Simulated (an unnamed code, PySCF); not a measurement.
# Si3PNH10: results and run times by method

Si3PNH10 (SMILES [SiH3]N([SiH3])[SiH2]P) has 15 atoms, and is taken here as neutral and with spin multiplicity 1. A run at the CCSD(T)/def2-SVP level (136 basis functions) finished in 12 s in the unnamed code, on 4 threads of an Arm Neoverse V1.

Neighbour distances: Si–P 2.23 Å, Si–N 1.74 to 1.75 Å, P–H 1.38 Å, Si–H 1.46 to 1.47 Å. TDDFT calculations with polarisability, computed with PySCF 2.14.0 (with in-house routines). Settings: density fitting. Each run used 1 thread of an Intel Xeon Platinum 8488C (Sapphire Rapids).
- PBE (aug-cc-pVDZ, 221 functions; 1 singlet; continuum solvent, chloroform): lowest singlet excitation 4.90 eV, HOMO–LUMO gap 4.82 eV
- PBE0 (def2-SVPD, 196 functions; 6 singlets and 2 triplets; also fields on a grid): lowest singlet excitation 5.71 eV, HOMO–LUMO gap 6.98 eV

Another geometry was used too. Neighbour distances: Si–P 2.28 Å, Si–N 1.76 Å, P–H 1.43 Å, Si–H 1.49 Å. Single points, computed with the unnamed code. Hardware for each run: 4 threads of an Arm Neoverse V1.
- MP2 (def2-TZVPP, 339 functions; 21 frozen orbitals): 8.4 s; energy −1268.70005 hartree, correlation energy −0.74879 hartree
- CCSD(T) (def2-SVP, 136 functions; 21 frozen orbitals): 12 s; energy −1268.14975 hartree, correlation energy −0.69867 hartree

No cost ratio is given, since the runs differ in settings.

Neighbour distances: Si–P 2.23 Å, Si–N 1.74 to 1.75 Å, P–H 1.38 Å, Si–H 1.46 to 1.47 Å. Single point, computed with the unnamed code. Settings: def2-SVP (136 functions); no search from other starts. r²SCAN-D4 took 2.1 s on 4 threads of an Arm Neoverse V1. Result: energy −1270.08054 hartree.

The CCSD(T)/def2-SVP run was launched with `dft run input.yaml --threads 4 --pin off --max-ram 7830MiB --events-out events.jsonl --progress --plain --runs-dir runs`.

Each time is the wall time of a single run on a host shared with other jobs, which makes it rough. The times of the unnamed code are those of a development build of December 2026. Unless noted, its times include a search for a lower state from other starts. Results belong to these settings; their convergence is not shown here.
